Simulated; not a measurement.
C5H3BrOS: results and run times by method

C5H3BrOS (SMILES O=C(Br)c1ccsc1) has 11 atoms, and is taken here as neutral and with spin multiplicity 1. A run at the CCSD(T)/def2-SVP level (149 basis functions) took 75 s, on 4 threads of an Arm Neoverse N1. Every run below took under five minutes.

Neighbour distances include: C–Br 1.97 Å, C–S 1.70 to 1.72 Å, C–O 1.19 Å, C–C 1.36 to 1.47 Å. Single points, computed with an electronic-structure code. Hardware for each run: 4 threads of an Arm Neoverse N1.

Method   Basis                       Energy (hartree)  Correlation energy (hartree)  Wall time  Notes
MP2      def2-TZVPP (318 functions)  −3237.45627       −1.46239                      20 s       20 frozen orbitals
CCSD(T)  def2-SVP (149 functions)    −3236.50136       −1.26969                      75 s       20 frozen orbitals

No cost ratio is given, since the runs differ in settings.

Another geometry was used too. Neighbour distances include: C–Br 1.99 Å, C–S 1.70 to 1.73 Å, C–O 1.19 Å, C–C 1.35 to 1.44 Å. Single point, run with an electronic-structure code. Settings: def2-SVP (149 functions); no search from other starts. r²SCAN-D4 took 4.5 s on 4 threads of an Arm Neoverse N1. Result: energy −3239.09884 hartree.

The CCSD(T)/def2-SVP run was launched with:
    dft run input.yaml --threads 4 --pin off --max-ram 7830MiB --events-out events.jsonl --progress --plain --runs-dir runs

Times are wall-clock times, each measured once on a shared host, where other jobs can slow it. The program was a development build of December 2026, and later builds may differ in speed. Unless noted, its times include a search for a lower state from other starts. The results hold for the settings shown, and need not be converged.
